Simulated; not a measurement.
Timings for C2H9NOSiZn: PBE, CCSD(T) and more

C2H9NOSiZn has 15 atoms, and is taken here with a charge of +1 and with spin multiplicity 2. A run at the CCSD(T)/def2-TZVPP level (356 basis functions) took 1.9 min, on one NVIDIA H100 GPU and 2 threads of an AMD EPYC 7R13 (Zen 3). Every run below took under five minutes.

Neighbour distances include: Zn–O 1.76 Å, Zn–N 1.80 Å, Si–O 1.62 Å, C–N 1.44 Å. Single points, computed with an electronic-structure code. Settings: unrestricted. Each one ran with one NVIDIA H100 GPU and 2 threads of an AMD EPYC 7R13 (Zen 3).

Method     Basis                       Energy (hartree)  Correlation energy (hartree)  Wall time  Notes
PBE-D4     def2-TZVPP (356 functions)  −2279.67217       –                             7.0 s
r²SCAN-D4  def2-TZVPP (356 functions)  −2280.19170       –                             10 s
B3LYP-D4   def2-TZVPP (356 functions)  −2280.43907       –                             7.0 s
PBE0-D4    def2-TZVPP (356 functions)  −2279.73229       –                             4.5 s
ωB97M-V    def2-TZVPP (356 functions)  −2280.12259       –                             9.0 s
B2PLYP     def2-TZVPP (356 functions)  −2279.77296       –                             10 s       18 frozen orbitals
MP2        def2-QZVPP (668 functions)  −2278.46232       −1.47530                      15 s       18 frozen orbitals
CCSD(T)    def2-TZVPP (356 functions)  −2278.36150       −1.43772                      1.9 min    18 frozen orbitals

No ratio to PBE-D4/def2-TZVPP is drawn for the higher levels, because of different settings or searches for a lower state.

The CCSD(T)/def2-TZVPP run was launched with:
    dft run in.yaml --threads 2 --pin off --events-out ev --progress --plain --max-ram 22528MiB --backend cuda --devices 0, --max-vram 18GiB

Times are wall-clock times, each measured once on a host shared with other jobs, which makes it rough. Other jobs may have used the GPU too. The times of the program are those of a development build of December 2026. Unless noted, its times include a search for a lower state from other starts. The results hold for the settings shown, and need not be converged.
